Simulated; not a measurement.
# The cost of calculations on CH7BN2Si

CH7BN2Si (SMILES BN[SiH]1CN1) has 12 atoms, and is taken here as neutral and with spin multiplicity 1. A run at the CCSD(T)/def2-TZVPP level (264 basis functions) took 2.8 min, on 4 threads of an Arm Neoverse V1. Every run below took under five minutes.

Neighbour distances include: Si–N 1.70 to 1.73 Å, Si–C 1.82 Å, C–N 1.51 Å, B–N 1.40 Å. Single points, run with an electronic-structure code. Each one ran with 4 threads of an Arm Neoverse V1.

| Method | Basis | Energy (hartree) | Correlation energy (hartree) | HOMO–LUMO gap (eV) | Dipole (D) | Wall time | Notes |
| --- | --- | --- | --- | --- | --- | --- | --- |
| PBE-D4 | def2-TZVPP (264 functions) | −465.89347 | – | 4.34 | 1.26 | 2.8 s | also forces |
| r²SCAN-D4 | def2-TZVPP (264 functions) | −466.14186 | – | 4.91 | 1.12 | 5.5 s | also forces |
| B3LYP-D4 | def2-TZVPP (264 functions) | −466.31646 | – | 6.10 | 1.02 | 5.5 s | also forces |
| PBE0-D4 | def2-TZVPP (264 functions) | −465.94105 | – | 6.56 | – | 3.2 s |  |
| ωB97X-V | def2-TZVPP (264 functions) | −466.17383 | – | 11.06 | – | 8.5 s |  |
| B2PLYP | def2-TZVPP (264 functions) | −465.99997 | – | – | – | 5.5 s | 9 frozen orbitals |
| MP2 | def2-QZVPP (508 functions) | −465.44899 | −0.86219 | – | – | 33 s | 9 frozen orbitals |
| CCSD(T) | def2-TZVPP (264 functions) | −465.45256 | −0.88386 | – | – | 2.8 min | 9 frozen orbitals |

At the same numerical settings on the same kind of machine, r²SCAN-D4/def2-TZVPP took about 2.0 times as long as PBE-D4/def2-TZVPP, and B3LYP-D4/def2-TZVPP about 2.0 times. No ratio to PBE-D4/def2-TZVPP is drawn for the other higher levels, since the runs differ in settings.

The CCSD(T)/def2-TZVPP run was launched with `dft run in.yaml --threads 4 --pin off --events-out ev --progress --plain --max-ram 10444MiB`.

Times are wall-clock times, each measured once on a host shared with other jobs, which makes it rough. The times of the program are those of a development build of December 2026. Unless noted, its times include a search for a lower state from other starts. Results belong to these settings; their convergence is not shown here.
